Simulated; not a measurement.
# Na8I3Br5 at 2 levels of theory: results, times and hardware

The system is a periodic cell of composition Na8I3Br5. A run at the HSE06 level (64 atoms, 1×1×1 k mesh) finished in 23 s, on one NVIDIA GB200 GPU and 8 threads of an Arm Neoverse V2. Every run below took under a minute.

Cell: 64 atoms, space group P1, edges of 12.233 Å, angles of 90°, 28.60 Å³ per atom. Single point with forces, populations and analysis of states, computed with an electronic-structure code. Settings: plane waves to 420 eV with PAW; a 1×1×1 k mesh; no spin polarisation. HSE06 took 23 s on one NVIDIA GB200 GPU and 8 threads of an Arm Neoverse V2. Result: gap 4.77 eV, largest force 0.019 eV/Å.

Starting cell: 64 atoms, space group P1, edges of 12.214 Å, angles of 90°, 28.47 Å³ per atom. Relaxation of the atoms and part of the cell, computed with an electronic-structure code. Further output: populations. Settings: plane waves to 420 eV with PAW; a 1×1×1 shifted k mesh; no spin polarisation; symmetry off. PBEsol took 4.7 s on one NVIDIA GB200 GPU and 8 threads of an Arm Neoverse V2. Result: relaxed volume 28.60 Å³/atom, gap 4.12 eV.

The HSE06 run was launched with `dft run in.yaml --threads 8 --pin off --max-ram 118750MiB --runs-dir r --events-out ev --progress --plain --backend cuda --devices 0, --max-vram 170GiB`.

Times are wall-clock times, each measured once on a shared host, where other jobs can slow it. Other jobs may have used the GPU too. The program was a development build of December 2026, and later builds may differ in speed. Gaps are read on the k mesh, which can miss the band edges. Results belong to these settings; their convergence is not shown here.
